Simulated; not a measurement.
# What r²SCAN and CCSD(T) cost for C3H6F2O2S

C3H6F2O2S (SMILES CC(F)(F)S(C)(=O)=O) has 14 atoms, and is taken here as neutral and with spin multiplicity 1. A run at the CCSD(T)/def2-SVP level (146 basis functions) needed 36 s, on 4 threads of an Arm Neoverse V2. Every run below took under a minute.

Neighbour distances include: S–O 1.47 Å, C–S 1.80 to 1.88 Å, C–F 1.35 Å, C–C 1.50 Å. Single points, computed with an electronic-structure code. Each run used 4 threads of an Arm Neoverse V2.

| Method | Basis | Energy (hartree) | Correlation energy (hartree) | Wall time | Notes |
| --- | --- | --- | --- | --- | --- |
| MP2 | def2-TZVPP (343 functions) | −865.07746 | −1.67572 | 7.5 s | 12 frozen orbitals |
| CCSD(T) | def2-SVP (146 functions) | −864.02400 | −1.38665 | 36 s | 12 frozen orbitals |

No ratio is drawn from the two times, since the runs differ in settings.

Another geometry was used too. Neighbour distances include: S–O 1.43 Å, C–S 1.81 to 1.87 Å, C–F 1.35 Å, C–C 1.50 Å. Single point, computed with an electronic-structure code. Settings: def2-SVP (146 functions); no search from other starts. r²SCAN-D4 took 1.7 s on 4 threads of an Arm Neoverse V2. Result: energy −865.46137 hartree.

The CCSD(T)/def2-SVP run was launched with `dft run input.yaml --threads 4 --pin off --max-ram 7830MiB --events-out events.jsonl --progress --plain --runs-dir runs`.

Each time is the wall time of a single run on a host shared with other jobs, which makes it rough. The times of the program are those of a development build of December 2026. Unless noted, its times include a search for a lower state from other starts. The results hold for the settings shown, and need not be converged.
